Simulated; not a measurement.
# What PBEsol and r²SCAN cost for TiTl2F6

The system is a crystal of composition TiTl2F6. A relaxation of cell and atoms at the r²SCAN+rVV10 level (9 atoms, 6×6×4 k mesh) needed 37 s, on 4 threads of an AMD EPYC 7B13 (Zen 3). Every run below took under a minute.

Starting cell: 9 atoms, space group P-31m, edges of 6.137, 6.137 and 5.060 Å, angles of 90°, 90° and 120°, 18.34 Å³ per atom. Relaxation of cell and atoms, computed with an electronic-structure code. Settings: plane waves to 500 eV with PAW; a 6×6×4 k mesh; no spin polarisation. r²SCAN+rVV10 took 37 s on 4 threads of an AMD EPYC 7B13 (Zen 3). Result: relaxed volume 18.01 Å³/atom, gap 3.29 eV.

Starting cell: 9 atoms, space group P-31m, edges of 5.414, 5.414 and 5.695 Å, angles of 90°, 90° and 120°, 16.06 Å³ per atom. Relaxation of cell and atoms, run with an electronic-structure code. Settings: plane waves to 420 eV with PAW; a 6×6×4 k mesh; no spin polarisation. PBEsol took 42 s on 4 threads of an AMD EPYC 7B13 (Zen 3). Result: relaxed volume 18.34 Å³/atom, gap 3.10 eV.

The r²SCAN+rVV10 run was launched with `dft run input.yaml --threads 4 --pin off --max-ram 4608MiB --backend cpu --events-out ev --progress --plain --runs-dir out`.

Times are wall-clock times, each measured once on a host shared with other jobs, which makes it rough. The times of the program are those of a development build of December 2026. Gaps are read on the k mesh, which can miss the band edges. Results belong to these settings; their convergence is not shown here.
